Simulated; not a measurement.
# C6H5NSe: results and run times by method

C6H5NSe (SMILES N#CC=CC1=C[Se]C1) has 13 atoms, and is taken here as neutral and with spin multiplicity 1. A run at the r²SCAN-D4/def2-SVP level (155 basis functions) took 2.8 s, on 4 threads of an Arm Neoverse V1. Every run below took under ten seconds.

Neighbour distances: C–Se 1.89 to 1.99 Å, C–N 1.15 Å, C–C 1.35 to 1.50 Å, C–H 1.08 to 1.09 Å. Single points, computed with an electronic-structure code. Hardware for each run: 4 threads of an Arm Neoverse V1.
- r²SCAN-D4 (def2-SVP, 155 functions; no search from other starts): 2.8 s; energy −2687.19969 hartree
- HF (STO-3G, 58 functions): 0.32 s; energy −2654.52998 hartree

No ratio is drawn from the two times, since the runs differ in settings.

The r²SCAN-D4/def2-SVP run was launched with `dft run input.yaml --threads 4 --pin off --max-ram 7830MiB --events-out events.jsonl --progress --plain --runs-dir runs`.

Times are wall-clock times, each measured once on a shared host, where other jobs can slow it. The program was a development build of December 2026, and later builds may differ in speed. Unless noted, its times include a search for a lower state from other starts. The results hold for the settings shown, and need not be converged.
